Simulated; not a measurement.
# CHBrGe: results and run times by method

CHBrGe has 4 atoms, and is taken here as neutral and with spin multiplicity 3, which need not be its ground state. A run at the PBE0/def2-TZVPD level (157 basis functions) took 21 s, on 1 thread of an Arm Neoverse V1. Every run below took under a minute.

Neighbour distances: Ge–Br 2.91 Å, C–Br 1.93 Å, Ge–C 1.80 Å, C–H 1.09 Å. Single point, computed with an electronic-structure code. Settings: def2-TZVPD (157 functions); unrestricted. PBE0 took 21 s on 1 thread of an Arm Neoverse V1. Result: energy −4689.15147 hartree.

Another geometry was used too. Neighbour distances: Ge–Br 2.62 Å, C–Br 2.01 Å, Ge–C 1.81 Å, C–H 1.07 Å. Single point, computed with an electronic-structure code. Settings: def2-SVP (83 functions); unrestricted; no search from other starts. r²SCAN-D4 took 13 s on 1 thread of an Arm Neoverse V1. Result: energy −4689.07913 hartree.

The PBE0/def2-TZVPD run was launched with `dft run input.yaml --threads 1 --pin off --max-ram 2610MiB --events-out events.jsonl --progress --plain --runs-dir runs`.

Each time is the wall time of a single run on a shared host, where other jobs can slow it. The times of the program are those of a development build of December 2026. Unless noted, its times include a search for a lower state from other starts. Results belong to these settings; their convergence is not shown here.
